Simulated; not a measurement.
The cost of calculations on BGeSiH4

BGeSiH4 has 7 atoms, and is taken here as neutral and with spin multiplicity 2. A run at the MP2/def2-SVP level (84 basis functions) finished in 6.3 s, on 1 thread of an Intel Xeon Platinum 8259CL (Cascade Lake). Every run below took under a minute.

Neighbour distances include: Ge–Si 2.75 Å, B–Ge 1.97 Å, B–Si 1.89 Å, Ge–H 1.54 to 1.55 Å. Single points, run with an electronic-structure code. Settings: def2-SVP (84 functions); unrestricted. Each run used 1 thread of an Intel Xeon Platinum 8259CL (Cascade Lake).

Method   Energy (hartree)  Correlation energy (hartree)  Wall time  Notes
PBE      −2392.75504       –                             3.6 s
HF       −2390.81640       –                             7.2 s
B3LYP    −2393.33301       –                             5.7 s
ωB97M-V  −2393.09415       –                             24 s
MP2      −2391.21783       −0.40143                      6.3 s      15 frozen orbitals

No ratio to PBE is drawn for B3LYP, ωB97M-V or MP2, because of searches for a lower state.

The MP2 run was launched with:
    dft run molecule.yaml --threads 1 --pin off --max-ram 3480MiB --events-out events.jsonl --progress --plain --runs-dir runs

Times are wall-clock times, each measured once on a shared host, where other jobs can slow it. The times of the program are those of a development build of December 2026. Unless noted, its times include a search for a lower state from other starts. The results hold for the settings shown, and need not be converged.
